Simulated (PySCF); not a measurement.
# Timings for C4H7NO2: CAM-B3LYP and PBE0

C4H7NO2 (SMILES CN(C)C(=O)C=O) has 14 atoms, and is taken here as neutral and with spin multiplicity 1. An NMR calculation at the PBE0/pcSseg-1 level (154 basis functions) took 11 s in PySCF, on 1 thread of an Intel Xeon 6975P-C (Granite Rapids). Every run below took under five minutes.

Neighbour distances: C–O 1.20 to 1.22 Å, C–N 1.36 to 1.44 Å, C–C 1.54 Å, C–H 1.09 to 1.12 Å. NMR calculations, run with PySCF 2.14.0 (with in-house routines). Settings: density fitting. Hardware for each run: 1 thread of an Intel Xeon 6975P-C (Granite Rapids).

| Method | Basis | Mean C shielding (ppm) | Mean H shielding (ppm) | HOMO–LUMO gap (eV) | Wall time | Notes |
| --- | --- | --- | --- | --- | --- | --- |
| CAM-B3LYP | pcSseg-2 (350 functions) | 70.3 | 27.10 | 7.79 | 60 s |  |
| PBE0 | pcSseg-1 (154 functions) | 77.4 | 27.12 | 5.29 | 11 s | also field gradients |

No ratio is drawn from the two times, since the runs differ in settings.

Times are wall-clock times, each measured once on a shared host, where other jobs can slow it. Results belong to these settings; their convergence is not shown here.
